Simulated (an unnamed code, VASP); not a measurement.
# How long does r²SCAN take for Ba3SnS4?

The system is a crystal of composition Ba3SnS4. A relaxation of cell and atoms at the r²SCAN+rVV10 level (8 atoms, 4×4×4 k mesh) finished in 61 min in VASP, with 1 MPI rank on an Intel Xeon.

Starting cell: 8 atoms, space group I-43m, edges of 6.472 Å, angles of 109.5°, 26.08 Å³ per atom. Relaxation of cell and atoms, computed with VASP 6.6.1. Settings: plane waves to 550 eV with PAW (Ba_sv, S, Sn_d); a 4×4×4 k mesh; no spin polarisation. r²SCAN+rVV10 took 61 min with 1 MPI rank on an Intel Xeon. Result: relaxed volume 27.63 Å³/atom, gap 1.31 eV.

The time of r²SCAN+rVV10 includes a first relaxation with PBE, which took 6.5 min.

Starting cell: 8 atoms, space group P1, edges of 6.368, 6.435 and 6.377 Å, angles of 109.3°, 109.2° and 109.8°, 25.19 Å³ per atom. Relaxation of cell and atoms, run with the unnamed code. Settings: plane waves to 420 eV with PAW; a 4×4×4 k mesh; no spin polarisation. PBEsol result: relaxed volume 26.14 Å³/atom, gap 1.09 eV.

Each step of the r²SCAN+rVV10 run was launched with `mpirun -np 1 vasp_std > vasp.out`.

Times are wall-clock times, each measured once on a shared host, where other jobs can slow it. Gaps are read on the k mesh, which can miss the band edges. The results hold for the settings shown, and need not be converged.
